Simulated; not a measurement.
# AlSiNH3 at 2 levels of theory: results, times and hardware

AlSiNH3 (SMILES [Al-2]#[N+][SiH2-].[H+]) has 6 atoms, and is taken here with a charge of −1 and with spin multiplicity 1. A run at the r²SCAN-D4/def2-SVPD level (92 basis functions) needed 1.5 s, on 1 thread of an Intel Xeon Platinum 8488C (Sapphire Rapids). Every run below took under ten seconds.

Neighbour distances: Si–N 1.62 Å, Al–N 1.87 Å, Si–H 1.48 Å. No bond of normal length joins AlSiNH2 and H, which come within 2.37 Å. Single points, run with an electronic-structure code. Each one ran with 1 thread of an Intel Xeon Platinum 8488C (Sapphire Rapids).

| Method | Basis | Energy (hartree) | Wall time | Notes |
| --- | --- | --- | --- | --- |
| r²SCAN-D4 | def2-SVPD (92 functions) | −588.15558 | 1.5 s | no search from other starts |
| HF | STO-3G (26 functions) | −579.66903 | 0.14 s |  |

No cost ratio is given, since the runs differ in settings.

The r²SCAN-D4/def2-SVPD run was launched with `dft run input.yaml --threads 1 --pin off --max-ram 2610MiB --events-out events.jsonl --progress --plain --runs-dir runs`.

Times are wall-clock times, each measured once on a shared host, where other jobs can slow it. The times of the program are those of a development build of December 2026. Unless noted, its times include a search for a lower state from other starts. The results hold for the settings shown, and need not be converged.
